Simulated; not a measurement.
How long does r²SCAN take for GaGeNH2F2?

GaGeNH2F2 has 7 atoms, and is taken here as neutral and with spin multiplicity 1. A run at the r²SCAN-D4/def2-SVP level (116 basis functions) took 3.3 s, on 2 threads of an Intel Xeon Platinum 8259CL (Cascade Lake). Every run below took under ten seconds.

Neighbour distances include: Ge–F 2.02 Å, Ga–F 2.07 Å, Ge–N 1.67 Å, Ge–H 1.49 Å. No bond of normal length joins GeNH2F and GaF, which come within 2.26 Å. Single points, run with an electronic-structure code. Each one ran with 2 threads of an Intel Xeon Platinum 8259CL (Cascade Lake).

Method     Basis                     Energy (hartree)  HOMO–LUMO gap (eV)  Wall time  Notes
r²SCAN-D4  def2-SVP (116 functions)  −4256.70980       4.00                3.3 s      no search from other starts
HF         STO-3G (53 functions)     −4203.46956       –                   2.6 s

No ratio is drawn from the two times, since the runs differ in settings.

The r²SCAN-D4/def2-SVP run was launched with:
    dft run input.yaml --threads 2 --pin off --max-ram 4350MiB --events-out events.jsonl --progress --plain --runs-dir runs

Times are wall-clock times, each measured once on a shared host, where other jobs can slow it. The times of the program are those of a development build of December 2026. Unless noted, its times include a search for a lower state from other starts. Results belong to these settings; their convergence is not shown here.
